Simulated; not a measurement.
How long does CCSD(T) take for ZnSeO?

ZnSeO (SMILES [O]1[Zn][Se]1) has 3 atoms, and is taken here as neutral and with spin multiplicity 3, which need not be its ground state. A run at the CCSD(T)/def2-TZVPP level (143 basis functions) finished in 2.9 min, on 2 threads of an Intel Xeon at 2.5 GHz (Skylake/Cascade Lake). Every run below took under five minutes.

Neighbour distances: Zn–Se 2.46 Å, Se–O 1.77 Å, Zn–O 2.00 Å. Single points, computed with an electronic-structure code. Settings: unrestricted. Hardware for each run: 2 threads of an Intel Xeon at 2.5 GHz (Skylake/Cascade Lake).

Method   Basis                       Energy (hartree)  Correlation energy (hartree)  Dipole (D)  Wall time  Notes
PBE0     def2-TZVPD (148 functions)  −4255.53756       –                             1.93        21 s       also forces
CCSD(T)  def2-TZVPP (143 functions)  −4253.75743       −1.26182                      –           2.9 min    15 frozen orbitals

No cost ratio is given, since the runs differ in settings.

The CCSD(T)/def2-TZVPP run was launched with:
    dft run input.yaml --threads 2 --pin off --max-ram 4350MiB --events-out events.jsonl --progress --plain --runs-dir runs

Each time is the wall time of a single run on a shared host, where other jobs can slow it. The program was a development build of December 2026, and later builds may differ in speed. Unless noted, its times include a search for a lower state from other starts. The results hold for the settings shown, and need not be converged.
